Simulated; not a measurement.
# What PBE and r²SCAN cost for La2ZrO4

The system is a crystal of composition La2ZrO4. A run at the r²SCAN level (14 atoms, 6×6×6 k mesh) took 2.2 min, on 1 thread of an Arm Neoverse V2. Every run below took under five minutes.

Starting cell: 14 atoms, space group Cmce, edges of 7.199, 7.199 and 5.800 Å, angles of 90°, 90° and 132.9°, 15.72 Å³ per atom. Relaxation of cell and atoms, computed with an electronic-structure code. Settings: plane waves to 420 eV with PAW; a 2×2×2 k mesh; no spin polarisation. PBE took 64 s on 1 thread of an Arm Neoverse V2. Result: relaxed volume 15.79 Å³/atom, no gap.

Another cell: 14 atoms, space group Cmce, edges of 7.170, 7.170 and 5.949 Å, angles of 90°, 90° and 134.1°, 15.67 Å³ per atom. Single point with forces and stress, computed with an electronic-structure code. Settings: plane waves to 500 eV with PAW; a 6×6×6 k mesh; no spin polarisation. r²SCAN took 2.2 min on 1 thread of an Arm Neoverse V2. Result: no gap, pressure −2.0 GPa, largest force 0.238 eV/Å.

The r²SCAN run was launched with `dft run input.yaml --threads 1 --pin off --max-ram 2560MiB --backend cpu --events-out ev --progress --plain --runs-dir out`.

Each time is the wall time of a single run on a host shared with other jobs, which makes it rough. The program was a development build of December 2026, and later builds may differ in speed. The 2×2×2 mesh is coarse, and a denser one would cost more. Results belong to these settings; their convergence is not shown here.
